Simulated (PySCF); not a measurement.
How long does PBE0 take for C5H9BS?

C5H9BS (SMILES C#CCSB(C)C) has 16 atoms, and is taken here as neutral and with spin multiplicity 1. A run at the PBE0/def2-SVP level (147 basis functions) finished in 10 s in PySCF, on 1 thread of an Intel Xeon 6975P-C (Granite Rapids). Every run below took under a minute.

Neighbour distances include: C–S 1.86 Å, B–S 1.78 Å, C–C 1.20 to 1.44 Å, B–C 1.58 Å. NMR calculation, computed with PySCF 2.14.0 (with in-house routines). Settings: pcSseg-1 (171 functions); density fitting; continuum solvent, chloroform. ωB97X-D took 30 s on 1 thread of an Intel Xeon 6975P-C (Granite Rapids). Result: mean C shielding 145.3 ppm, mean H shielding 30.24 ppm, HOMO–LUMO gap 10.95 eV.

The geometry is the same as above. Single point, computed with PySCF 2.14.0 (with in-house routines). Settings: def2-SVP (147 functions); density fitting; continuum solvent, chloroform. PBE0 took 10 s on 1 thread of an Intel Xeon 6975P-C (Granite Rapids). Result: energy −618.26175 hartree, HOMO–LUMO gap 7.28 eV, dipole 1.89 D.

Each time is the wall time of a single run on a shared host, where other jobs can slow it. Results belong to these settings; their convergence is not shown here.
